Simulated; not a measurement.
# SiP2NH7 at 4 levels of theory: results, times and hardware

SiP2NH7 (SMILES N[SiH2]PP) has 11 atoms, and is taken here as neutral and with spin multiplicity 1. A run at the CCSD(T)/def2-SVP level (103 basis functions) took 6.3 s, on 2 threads of an Arm Neoverse V1. Every run below took under a minute.

Neighbour distances include: P–P 2.27 Å, Si–P 2.28 Å, Si–N 1.75 Å, P–H 1.44 Å. Single points, computed with an electronic-structure code. Each one ran with 2 threads of an Arm Neoverse V1.
- PBE0 (def2-TZVPD, 229 functions; also forces): 11 s; energy −1030.79699 hartree, HOMO–LUMO gap 6.17 eV, dipole 1.24 D
- MP2 (def2-TZVPP, 255 functions; 16 frozen orbitals): 8.4 s; energy −1029.67736 hartree, correlation energy −0.65860 hartree
- CCSD(T) (def2-SVP, 103 functions; 16 frozen orbitals): 6.3 s; energy −1029.20613 hartree, correlation energy −0.59957 hartree

No ratio to PBE0/def2-TZVPD is drawn for MP2/def2-TZVPP or CCSD(T)/def2-SVP, since the runs differ in settings.

Another geometry was used too. Neighbour distances include: P–P 2.15 Å, Si–P 2.26 Å, Si–N 1.72 Å, P–H 1.39 Å. Single point, computed with an electronic-structure code. Settings: def2-SVP (103 functions); no search from other starts. r²SCAN-D4 took 2.1 s on 2 threads of an Arm Neoverse V1. Result: energy −1030.72136 hartree.

The CCSD(T)/def2-SVP run was launched with `dft run input.yaml --threads 2 --pin off --max-ram 4350MiB --events-out events.jsonl --progress --plain --runs-dir runs`.

Times are wall-clock times, each measured once on a shared host, where other jobs can slow it. The times of the program are those of a development build of December 2026. Unless noted, its times include a search for a lower state from other starts. Results belong to these settings; their convergence is not shown here.
